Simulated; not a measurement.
What PBEsol and HSE06 cost for Al31As33

The system is a supercell of composition Al31As33 with a charge of +1 per cell. A run at the HSE06 level (64 atoms, 1×1×1 shifted k mesh) took 45 s, on one NVIDIA GB200 GPU and 8 threads of an Arm Neoverse V2.

Cell: 64 atoms, edges of 11.348 Å, angles of 90°, 22.83 Å³ per atom. Single point with forces, populations and analysis of states, computed with an electronic-structure code. Settings: plane waves to 420 eV with PAW; a 1×1×1 shifted k mesh; spin-polarised; symmetry off. HSE06 took 45 s on one NVIDIA GB200 GPU and 8 threads of an Arm Neoverse V2. Result: largest force 0.085 eV/Å.

At one k point in this cell, the results of HSE06 may be off.

Starting cell: 64 atoms, edges of 11.348 Å, angles of 90°, 22.83 Å³ per atom. Its atoms' positions may differ from those above. Relaxation of the atoms, run with an electronic-structure code. Further output: populations. Settings: plane waves to 420 eV with PAW; a 1×1×1 shifted k mesh; spin-polarised; symmetry off. PBEsol took 4.4 s on one NVIDIA GB200 GPU and 8 threads of an Arm Neoverse V2. Result: gap 0.18 eV, net moment 1.00 μB.

The HSE06 run was launched with:
    dft run in.yaml --threads 8 --pin off --max-ram 118750MiB --runs-dir r --events-out ev --progress --plain --backend cuda --devices 0, --max-vram 170GiB

Times are wall-clock times, each measured once on a shared host, where other jobs can slow it. Other jobs may have used the GPU too. The program was a development build of December 2026, and later builds may differ in speed. With spin, its times can include a search for a lower state. Gaps lie between the cell's highest filled and lowest empty level on the k mesh. The results hold for the settings shown, and need not be converged.
